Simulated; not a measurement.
Timings for ZrHSCl3: wPBEh and B97M-V

ZrHSCl3 (SMILES [SH][Zr]([Cl])([Cl])[Cl]) has 6 atoms, and is taken here as neutral and with spin multiplicity 3, which need not be its ground state. A run at the B97M-V/def2-mTZVP level (124 basis functions) finished in 69 s, on 4 threads of an Intel Xeon Platinum 8488C (Sapphire Rapids). Every run below took under five minutes.

Neighbour distances: Zr–Cl 2.32 Å, Zr–S 2.41 Å, S–H 1.35 Å. Single point with forces, computed with an electronic-structure code. Settings: cc-pVTZ-DK (227 functions); unrestricted. wPBEh took 1.8 min on 4 threads of an Intel Xeon Platinum 8488C (Sapphire Rapids). Result: energy −5382.47242 hartree, dipole 4.83 D.

Another geometry was used too. Neighbour distances: Zr–Cl 2.90 Å, Zr–S 3.01 Å, S–H 1.69 Å. The geometry need not be a minimum. Single point with forces, run with an electronic-structure code. Settings: def2-mTZVP (124 functions); unrestricted; core potential. B97M-V took 69 s on 4 threads of an Intel Xeon Platinum 8488C (Sapphire Rapids). Result: energy −1826.04996 hartree, dipole 5.37 D.

The B97M-V/def2-mTZVP run was launched with:
    dft run in.yaml --threads 4 --pin off --events-out ev --progress --plain --max-ram 10444MiB

Times are wall-clock times, each measured once on a shared host, where other jobs can slow it. The times of the program are those of a development build of December 2026. Unless noted, its times include a search for a lower state from other starts. Results belong to these settings; their convergence is not shown here.
